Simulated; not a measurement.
Timings for BSi2HCl: HF and r²SCAN

BSi2HCl (SMILES B=[Si]=[Si]Cl) has 5 atoms, and is taken here as neutral and with spin multiplicity 2. A run at the r²SCAN-D4/def2-SVP level (73 basis functions) finished in 5.1 s, on 1 thread of an Intel Xeon Platinum 8259CL (Cascade Lake). Every run below took under ten seconds.

Neighbour distances: Si–Cl 2.17 Å, Si–Si 2.22 Å, B–Si 1.81 Å, B–H 1.16 Å. Single points, computed with an electronic-structure code. Settings: unrestricted. Each run used 1 thread of an Intel Xeon Platinum 8259CL (Cascade Lake).

Method     Basis                    Energy (hartree)  Wall time  Notes
r²SCAN-D4  def2-SVP (73 functions)  −1064.07635       5.1 s      no search from other starts
HF         STO-3G (33 functions)    −1050.58307       5.4 s

No ratio is drawn from the two times, since the runs differ in settings. ⟨S²⟩ of the unrestricted determinant reaches 1.43, against 0.75 for a pure spin state.

The r²SCAN-D4/def2-SVP run was launched with:
    dft run input.yaml --threads 1 --pin off --max-ram 2610MiB --events-out events.jsonl --progress --plain --runs-dir runs

Times are wall-clock times, each measured once on a host shared with other jobs, which makes it rough. The program was a development build of December 2026, and later builds may differ in speed. Unless noted, its times include a search for a lower state from other starts. Results belong to these settings; their convergence is not shown here.
